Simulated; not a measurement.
# What PBE and CCSD(T) cost for B5H9

B5H9 has 14 atoms, and is taken here as neutral and with spin multiplicity 1. A run at the CCSD(T)/def2-TZVPP level (281 basis functions) needed 4.9 min, on 4 threads of an Intel Xeon Platinum 8488C (Sapphire Rapids), building on an earlier run. Every run below took under ten minutes.

Neighbour distances: B–B 1.64 to 1.78 Å, B–H 1.20 to 1.41 Å. Single points, run with an electronic-structure code. Settings: no search from other starts; started from an earlier run. Each one ran with 4 threads of an Intel Xeon Platinum 8488C (Sapphire Rapids).

| Method | Basis | Energy (hartree) | Correlation energy (hartree) | HOMO–LUMO gap (eV) | Dipole (D) | Wall time | Notes |
| --- | --- | --- | --- | --- | --- | --- | --- |
| PBE-D4 | def2-TZVP (209 functions) | −129.40904 | – | 3.41 | 1.12 | 1.5 s | also forces |
| B97M-V | def2-TZVP (209 functions) | −129.69371 | – | 3.86 | – | 4.3 s |  |
| r²SCAN-D4 | def2-TZVP (209 functions) | −129.54103 | – | 3.81 | – | 1.8 s |  |
| HF | def2-TZVP (209 functions) | −128.58517 | – | 10.90 | – | 0.75 s |  |
| LC-ωPBE | def2-TZVP (209 functions) | −129.52574 | – | 9.92 | – | 1.6 s |  |
| PBE0-D4 | def2-TZVP (209 functions) | −129.44993 | – | 5.27 | – | 1.8 s |  |
| MP2 | def2-TZVP (209 functions) | −129.15145 | −0.56629 | – | – | 1.6 s | 5 frozen orbitals |
| CCSD(T) | def2-TZVPP (281 functions) | −129.26220 | −0.67549 | – | – | 4.9 min | 5 frozen orbitals |

No ratio to PBE-D4/def2-TZVP is drawn for the higher levels, since the runs differ in settings.

The CCSD(T)/def2-TZVPP run was launched with `dft run in.yaml --threads 4 --pin off --events-out ev --progress --plain --max-ram 4787MiB`.

Times are wall-clock times, each measured once on a host shared with other jobs, which makes it rough. The times of the program are those of a development build of December 2026. Results belong to these settings; their convergence is not shown here.
